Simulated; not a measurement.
# The cost of calculations on C2H8NSi

C2H8NSi (SMILES CN(C)[SiH2]) has 12 atoms, and is taken here as neutral and with spin multiplicity 4, which need not be its ground state. A run at the PBE0-D3(BJ)-ATM/def2-TZVP level (178 basis functions) finished in 2.4 s, on 4 threads of an AMD EPYC 9R14 (Zen 4). Every run below took under ten seconds.

Neighbour distances: Si–N 1.72 Å, C–N 1.44 Å, Si–H 1.50 Å, C–H 1.09 to 1.10 Å. Single point, run with an electronic-structure code. Settings: def2-mTZVPP (129 functions); unrestricted. B3LYP5 took 1.7 s on 4 threads of an AMD EPYC 9R14 (Zen 4). Result: energy −424.93047 hartree.

Another geometry was used too. Neighbour distances: Si–N 1.69 Å, C–N 1.44 to 1.46 Å, Si–H 1.51 to 1.59 Å, C–H 1.01 to 1.17 Å. The geometry need not be a minimum. Single point, run with an electronic-structure code. Settings: def2-TZVP (178 functions); unrestricted; density fitting. PBE0-D3(BJ)-ATM took 2.4 s on 4 threads of an AMD EPYC 9R14 (Zen 4). Result: energy −424.77623 hartree.

The PBE0-D3(BJ)-ATM/def2-TZVP run was launched with `dft run in.yaml --threads 4 --pin off --events-out ev --progress --plain --max-ram 10444MiB`.

Each time is the wall time of a single run on a host shared with other jobs, which makes it rough. The program was a development build of December 2026, and later builds may differ in speed. Unless noted, its times include a search for a lower state from other starts. Results belong to these settings; their convergence is not shown here.
